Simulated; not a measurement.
How long does CCSD(T) take for GeSiNH2F?

GeSiNH2F has 6 atoms, and is taken here as neutral and with spin multiplicity 1. A run at the CCSD(T)/def2-TZVP level (159 basis functions) finished in 36 s, on 2 threads of an Arm Neoverse V2. Every run below took under a minute.

Neighbour distances include: Ge–N 1.82 Å, Si–F 1.66 Å, Si–N 1.71 Å, Ge–H 1.64 Å. Single points, computed with an electronic-structure code. Each run used 2 threads of an Arm Neoverse V2.

Method     Basis                    Energy (hartree)  Wall time  Notes
r²SCAN-D4  def2-SVP (88 functions)  −2521.75729       1.3 s      no search from other starts
HF         STO-3G (39 functions)    −2490.28874       0.14 s

No cost ratio is given, since the runs differ in settings.

Another geometry was used too. Neighbour distances include: Ge–N 1.87 Å, Si–F 1.65 Å, Si–N 1.75 Å, Ge–H 1.61 Å. Single point, computed with an electronic-structure code. Settings: def2-TZVP (159 functions). CCSD(T) (16 frozen orbitals) took 36 s on 2 threads of an Arm Neoverse V2. Result: energy −2520.32055 hartree, correlation energy −0.83362 hartree.

The CCSD(T)/def2-TZVP run was launched with:
    dft run input.yaml --threads 2 --pin off --max-ram 4350MiB --events-out events.jsonl --progress --plain --runs-dir runs

Each time is the wall time of a single run on a shared host, where other jobs can slow it. The program was a development build of December 2026, and later builds may differ in speed. Unless noted, its times include a search for a lower state from other starts. Results belong to these settings; their convergence is not shown here.
